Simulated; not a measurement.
# Ru3H3 at 8 levels of theory: results, times and hardware

Ru3H3 has 6 atoms, and is taken here with a charge of +1 and with spin multiplicity 5, which need not be its ground state. A run at the RPA@PBE/def2-TZVP level (138 basis functions) needed 8.0 s, on 4 threads of an Arm Neoverse V1, building on an earlier run. Every run below took under five minutes.

Neighbour distances: Ru–Ru 2.29 to 2.71 Å, Ru–H 1.55 to 1.70 Å. Single points, computed with an electronic-structure code. Settings: def2-TZVP (138 functions); unrestricted; no search from other starts; core potential; started from an earlier run. Each one ran with 4 threads of an Arm Neoverse V1.

| Method | Energy (hartree) | Correlation energy (hartree) | Wall time | Notes |
| --- | --- | --- | --- | --- |
| BLYP-D4 | −286.15542 | – | 5.5 s |  |
| PBE-D4 | −286.29947 | – | 4.5 s |  |
| r²SCAN-D4 | −286.32040 | – | 24 s |  |
| HF | −283.71960 | – | 7.0 s |  |
| PBE0-D4 | −286.13063 | – | 12 s |  |
| ωB97M-V | −285.84782 | – | 70 s |  |
| ωB97X-V | −285.99354 | – | 53 s |  |
| RPA@PBE | −285.63695 | −2.11728 | 8.0 s | no frozen orbitals |

No ratio to PBE-D4 is drawn for the higher levels, because of a start from an earlier run. ⟨S²⟩ of the unrestricted determinant reaches 7.09, against 6.00 for a pure spin state.

The RPA@PBE run was launched with `dft run in.yaml --threads 4 --pin off --events-out ev --progress --plain --max-ram 3916MiB`.

Each time is the wall time of a single run on a host shared with other jobs, which makes it rough. The times of the program are those of a development build of December 2026. The results hold for the settings shown, and need not be converged.
